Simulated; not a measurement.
# Timings for C4H7BS: r²SCAN, CCSD(T) and more

C4H7BS (SMILES C=C1[BH2-][SH+]C=C1) has 13 atoms, and is taken here as neutral and with spin multiplicity 1. A run at the CCSD(T)/def2-SVP level (123 basis functions) finished in 44 s, on 2 threads of an AMD EPYC (Zen 3).

Neighbour distances include: C–S 1.79 Å, B–S 2.04 Å, C–C 1.35 to 1.46 Å, B–C 1.61 Å. Single points, computed with an electronic-structure code. Each one ran with 2 threads of an AMD EPYC (Zen 3).
- MP2 (def2-TZVPP, 295 functions; 10 frozen orbitals): 34 s; energy −578.71504 hartree, correlation energy −0.93624 hartree
- CCSD(T) (def2-SVP, 123 functions; 10 frozen orbitals): 44 s; energy −578.29821 hartree, correlation energy −0.85621 hartree

No ratio is drawn from the two times, since the runs differ in settings.

Another geometry was used too. Neighbour distances include: C–S 1.79 Å, B–S 2.02 Å, C–C 1.33 to 1.45 Å, B–C 1.60 Å. Single point, computed with an electronic-structure code. Settings: def2-SVP (123 functions); no search from other starts. r²SCAN-D4 took 5.7 s on 2 threads of an AMD EPYC (Zen 3). Result: energy −579.22834 hartree, HOMO–LUMO gap 3.78 eV.

The CCSD(T)/def2-SVP run was launched with `dft run input.yaml --threads 2 --pin off --max-ram 5220MiB --events-out events.jsonl --progress --plain --runs-dir runs`.

Times are wall-clock times, each measured once on a shared host, where other jobs can slow it. The program was a development build of December 2026, and later builds may differ in speed. Unless noted, its times include a search for a lower state from other starts. Results belong to these settings; their convergence is not shown here.
